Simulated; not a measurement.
# How long does r²SCAN take for AlSi2H6OF?

AlSi2H6OF has 11 atoms, and is taken here as neutral and with spin multiplicity 1. A run at the r²SCAN-D4/def2-SVP level (112 basis functions) took 1.2 s, on 2 threads of an Intel Xeon 6975P-C (Granite Rapids).

Neighbour distances include: Al–Si 2.54 Å, Si–F 1.64 Å, Si–O 1.64 to 1.68 Å, Al–O 2.00 Å. Single points, computed with an electronic-structure code. Each run used 2 threads of an Intel Xeon 6975P-C (Granite Rapids).

| Method | Basis | Energy (hartree) | HOMO–LUMO gap (eV) | Wall time | Notes |
| --- | --- | --- | --- | --- | --- |
| r²SCAN-D4 | def2-SVP (112 functions) | −999.59422 | 3.57 | 1.2 s | no search from other starts |
| HF | STO-3G (43 functions) | −985.62991 | – | 0.16 s |  |

No ratio is drawn from the two times, since the runs differ in settings.

The r²SCAN-D4/def2-SVP run was launched with `dft run input.yaml --threads 2 --pin off --max-ram 4350MiB --events-out events.jsonl --progress --plain --runs-dir runs`.

Each time is the wall time of a single run on a shared host, where other jobs can slow it. The program was a development build of December 2026, and later builds may differ in speed. Unless noted, its times include a search for a lower state from other starts. Results belong to these settings; their convergence is not shown here.
